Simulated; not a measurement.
# Timings for SbH2Br: PBE, CCSD(T) and more

SbH2Br has 4 atoms, and is taken here with a charge of +1 and with spin multiplicity 2. A run at the CCSD(T)/def2-TZVPP level (126 basis functions) finished in 54 s, on 4 threads of an Arm Neoverse V1, building on an earlier run. Every run below took under a minute.

Neighbour distances: Sb–Br 2.52 Å, Sb–H 1.71 Å. Single points, run with an electronic-structure code. Settings: unrestricted; core potential. Each one ran with 4 threads of an Arm Neoverse V1.

| Method | Basis | Energy (hartree) | Correlation energy (hartree) | Wall time | Notes |
| --- | --- | --- | --- | --- | --- |
| PBE-D4 | def2-TZVP (110 functions) | −2814.89504 | – | 1.4 s | no search from other starts; started from an earlier run |
| r²SCAN-D4 | def2-TZVP (110 functions) | −2815.35915 | – | 3.0 s | no search from other starts; started from an earlier run |
| PBE0-D4 | def2-TZVP (110 functions) | −2814.98779 | – | 2.6 s |  |
| CCSD(T) | def2-TZVPP (126 functions) | −2813.16310 | −0.63287 | 54 s | 13 frozen orbitals; no search from other starts; started from an earlier run |

No ratio to PBE-D4/def2-TZVP is drawn for r²SCAN-D4/def2-TZVP, PBE0-D4/def2-TZVP or CCSD(T)/def2-TZVPP, because of different settings or a start from an earlier run.

The CCSD(T)/def2-TZVPP run was launched with `dft run in.yaml --threads 4 --pin off --events-out ev --progress --plain --max-ram 3916MiB`.

Times are wall-clock times, each measured once on a host shared with other jobs, which makes it rough. The program was a development build of December 2026, and later builds may differ in speed. Unless noted, its times include a search for a lower state from other starts. Results belong to these settings; their convergence is not shown here.
